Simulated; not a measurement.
# Timings for C4H3FO2: r²SCAN, CCSD(T) and more

C4H3FO2 (SMILES O=C=C(C=O)CF) has 10 atoms, and is taken here as neutral and with spin multiplicity 1. A run at the CCSD(T)/def2-SVP level (113 basis functions) needed 20 s, on 2 threads of an Intel Xeon at 2.7 GHz. Every run below took under a minute.

Neighbour distances: C–F 1.38 Å, C–O 1.16 to 1.21 Å, C–C 1.33 to 1.51 Å, C–H 1.10 to 1.12 Å. Single points, computed with an electronic-structure code. Each run used 2 threads of an Intel Xeon at 2.7 GHz.
- MP2 (def2-TZVPP, 259 functions; 7 frozen orbitals): 9.9 s; energy −403.82766 hartree, correlation energy −1.32259 hartree
- CCSD(T) (def2-SVP, 113 functions; 7 frozen orbitals): 20 s; energy −403.14254 hartree, correlation energy −1.11951 hartree

No cost ratio is given, since the runs differ in settings.

Another geometry was used too. Neighbour distances: C–F 1.36 Å, C–O 1.15 to 1.20 Å, C–C 1.31 to 1.52 Å, C–H 1.10 Å. Single point, computed with an electronic-structure code. Settings: def2-SVP (113 functions); no search from other starts. r²SCAN-D4 took 1.5 s on 2 threads of an Intel Xeon at 2.7 GHz. Result: energy −403.96566 hartree.

The CCSD(T)/def2-SVP run was launched with `dft run input.yaml --threads 2 --pin off --max-ram 4350MiB --events-out events.jsonl --progress --plain --runs-dir runs`.

Each time is the wall time of a single run on a shared host, where other jobs can slow it. The times of the program are those of a development build of December 2026. Unless noted, its times include a search for a lower state from other starts. Results belong to these settings; their convergence is not shown here.
